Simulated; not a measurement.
# C2H4Al at 6 levels of theory: results, times and hardware

C2H4Al (SMILES C=[C-][AlH2]) has 7 atoms, and is taken here with a charge of −1 and with spin multiplicity 1. A run at the CCSD(T)/def2-TZVPPD level (190 basis functions) needed 22 s, on 2 threads of an Intel Xeon Platinum 8488C (Sapphire Rapids). Every run below took under a minute.

Neighbour distances: Al–C 1.82 Å, C–C 1.32 Å, Al–H 1.62 Å, C–H 1.10 Å. Single points, run with an electronic-structure code. Settings: def2-TZVPPD (190 functions). Each one ran with 2 threads of an Intel Xeon Platinum 8488C (Sapphire Rapids).

| Method | Energy (hartree) | Correlation energy (hartree) | HOMO–LUMO gap (eV) | Wall time | Notes |
| --- | --- | --- | --- | --- | --- |
| PBE-D4 | −320.78526 | – | – | 1.5 s |  |
| r²SCAN-D4 | −320.95027 | – | – | 2.3 s |  |
| B3LYP-D4 | −321.06850 | – | – | 1.9 s |  |
| PBE0-D4 | −320.81159 | – | 3.35 | 1.7 s |  |
| ωB97M-V | −320.96377 | – | – | 5.5 s |  |
| CCSD(T) | −320.41385 | −0.48053 | – | 22 s | 7 frozen orbitals |

With matching settings and hardware, r²SCAN-D4 took about 1.5 times as long as PBE-D4, ωB97M-V about 3.7 times and CCSD(T) about 14 times. The highest filled level lies above zero in at least one run, where the extra charge is then held only by the finite basis.

Neighbour distances at the start: Al–C 1.92 Å, C–C 1.33 Å, Al–H 1.63 to 1.66 Å, C–H 1.10 to 1.11 Å. Geometry optimisations, run with an electronic-structure code.

| Method | Basis | Energy (hartree) | Wall time | Hardware |
| --- | --- | --- | --- | --- |
| r²SCAN-D4 | def2-SVP (66 functions) | −320.77338 | 31 s | 1 thread, Intel Xeon Platinum 8488C (Sapphire Rapids) |
| PBE0-D4 | def2-TZVPD (153 functions) | −320.81061 | 30 s | 2 threads, Intel Xeon Platinum 8488C (Sapphire Rapids) |

No ratio is drawn from the two times, since the runs differ in hardware and settings.

The CCSD(T)/def2-TZVPPD run was launched with `dft run in.yaml --threads 2 --pin off --events-out ev --progress --plain --max-ram 4352MiB`.

Times are wall-clock times, each measured once on a host shared with other jobs, which makes it rough. The times of the program are those of a development build of December 2026. Unless noted, its times include a search for a lower state from other starts. Results belong to these settings; their convergence is not shown here.
